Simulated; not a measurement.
# How long does CCSD(T) take for C3H3Zn?

C3H3Zn (SMILES C=C=[CH][Zn]) has 7 atoms, and is taken here as neutral and with spin multiplicity 2. A run at the CCSD(T)/def2-SVP level (88 basis functions) needed 50 s, on 2 threads of an Intel Xeon at 2.5 GHz (Skylake/Cascade Lake).

Neighbour distances: Zn–C 2.01 Å, C–C 1.30 to 1.32 Å, C–H 1.09 to 1.10 Å. Single points, run with an electronic-structure code. Settings: unrestricted. Hardware for each run: 2 threads of an Intel Xeon at 2.5 GHz (Skylake/Cascade Lake).

| Method | Basis | Energy (hartree) | Correlation energy (hartree) | Dipole (D) | Wall time | Notes |
| --- | --- | --- | --- | --- | --- | --- |
| PBE0 | def2-TZVPD (189 functions) | −1895.06210 | – | 0.55 | 18 s | also forces |
| MP2 | def2-TZVPP (199 functions) | −1894.37986 | −1.27715 | – | 27 s | 8 frozen orbitals |
| CCSD(T) | def2-SVP (88 functions) | −1893.49293 | −0.76703 | – | 50 s | 8 frozen orbitals |

No ratio to PBE0/def2-TZVPD is drawn for MP2/def2-TZVPP or CCSD(T)/def2-SVP, since the runs differ in settings.

Another geometry was used too. Neighbour distances: Zn–C 2.20 Å, C–C 1.26 to 1.32 Å, C–H 1.07 to 1.08 Å. Single point, computed with an electronic-structure code. Settings: def2-SVP (88 functions); unrestricted; no search from other starts. r²SCAN-D4 took 5.4 s on 2 threads of an Intel Xeon at 2.5 GHz (Skylake/Cascade Lake). Result: energy −1894.97369 hartree.

The CCSD(T)/def2-SVP run was launched with `dft run input.yaml --threads 2 --pin off --max-ram 4350MiB --events-out events.jsonl --progress --plain --runs-dir runs`.

Times are wall-clock times, each measured once on a host shared with other jobs, which makes it rough. The program was a development build of December 2026, and later builds may differ in speed. Unless noted, its times include a search for a lower state from other starts. Results belong to these settings; their convergence is not shown here.
